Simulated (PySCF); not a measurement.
# What BHandHLYP and PBE0 cost for C5H7B2NO5

C5H7B2NO5 (SMILES [O-][n+]1c(B(O)O)cccc1B(O)O) has 20 atoms, and is taken here as neutral and with spin multiplicity 1. An NMR calculation at the PBE0/6-31G* level (196 basis functions) took 43 s in PySCF, on 1 thread of an Arm Neoverse V1. Every run below took under a minute.

Neighbour distances include: N–O 1.29 Å, C–N 1.36 Å, B–O 1.34 to 1.35 Å, C–C 1.38 to 1.39 Å. NMR calculations, computed with PySCF 2.14.0 (with in-house routines). Settings: 6-31G* (196 functions); density fitting. Each run used 1 thread of an Arm Neoverse V1.
- BHandHLYP: 31 s; mean C shielding 62.8 ppm, mean H shielding 25.50 ppm, HOMO–LUMO gap 7.30 eV
- PBE0: 43 s; mean C shielding 65.8 ppm, mean H shielding 25.42 ppm, HOMO–LUMO gap 5.34 eV

No ratio is drawn from the two times, since the runs differ in settings.

Each time is the wall time of a single run on a shared host, where other jobs can slow it. Results belong to these settings; their convergence is not shown here.
